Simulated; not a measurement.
# C3H6BBrO2: results and run times by method

C3H6BBrO2 (SMILES CC=C(Br)B(O)O) has 13 atoms, and is taken here as neutral and with spin multiplicity 1. A run at the CCSD(T)/def2-SVP level (146 basis functions) needed 47 s, on 4 threads of an Arm Neoverse V1.

Neighbour distances include: C–Br 1.95 Å, B–O 1.36 Å, C–C 1.34 to 1.50 Å, B–C 1.58 Å. Single points, computed with an electronic-structure code. Each one ran with 4 threads of an Arm Neoverse V1.
- MP2 (def2-TZVPP, 318 functions; 15 frozen orbitals): 12 s; energy −2865.49552 hartree, correlation energy −1.34284 hartree
- CCSD(T) (def2-SVP, 146 functions; 15 frozen orbitals): 47 s; energy −2864.66266 hartree, correlation energy −1.16558 hartree

No cost ratio is given, since the runs differ in settings.

Another geometry was used too. Neighbour distances include: C–Br 1.94 Å, B–O 1.35 Å, C–C 1.33 to 1.49 Å, B–C 1.58 Å. Single point, run with an electronic-structure code. Settings: def2-SVP (146 functions); no search from other starts. r²SCAN-D4 took 2.2 s on 4 threads of an Arm Neoverse V1. Result: energy −2866.79246 hartree.

The CCSD(T)/def2-SVP run was launched with `dft run input.yaml --threads 4 --pin off --max-ram 7830MiB --events-out events.jsonl --progress --plain --runs-dir runs`.

Each time is the wall time of a single run on a shared host, where other jobs can slow it. The times of the program are those of a development build of December 2026. Unless noted, its times include a search for a lower state from other starts. The results hold for the settings shown, and need not be converged.
